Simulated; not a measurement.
# What PBEsol and HSE06 cost for WAl47O72

The system is a supercell of composition WAl47O72 with a charge of +2 per cell. A run at the HSE06 level (120 atoms, 1×1×1 shifted k mesh) needed 48 s, on one NVIDIA GB200 GPU and 8 threads of an Arm Neoverse V2.

Cell: 120 atoms, edges of 9.548, 9.548 and 13.014 Å, angles of 90°, 90° and 120°, 8.56 Å³ per atom. Single point with forces, populations and analysis of states, computed with an electronic-structure code. Settings: plane waves to 420 eV with PAW; a 1×1×1 shifted k mesh; spin-polarised; symmetry off. HSE06 took 48 s on one NVIDIA GB200 GPU and 8 threads of an Arm Neoverse V2. Result: gap 2.01 eV, largest force 0.339 eV/Å, net moment 1.00 μB.

Starting cell: 120 atoms, edges of 9.548, 9.548 and 13.014 Å, angles of 90°, 90° and 120°, 8.56 Å³ per atom. Its atoms' positions may differ from those above. Relaxation of the atoms, computed with an electronic-structure code. Further output: populations. Settings: plane waves to 420 eV with PAW; a 1×1×1 shifted k mesh; spin-polarised; symmetry off. PBEsol took 13 s on one NVIDIA GB200 GPU and 8 threads of an Arm Neoverse V2. Result: gap 0.19 eV, net moment 1.00 μB.

The HSE06 run was launched with `dft run in.yaml --threads 8 --pin off --max-ram 118750MiB --runs-dir r --events-out ev --progress --plain --backend cuda --devices 0, --max-vram 170GiB`.

Each time is the wall time of a single run on a host shared with other jobs, which makes it rough. Other jobs may have used the GPU too. The times of the program are those of a development build of December 2026. With spin, its times can include a search for a lower state. Gaps lie between the cell's highest filled and lowest empty level on the k mesh. The 1×1×1 mesh is coarse, and a denser one would cost more. The results hold for the settings shown, and need not be converged.
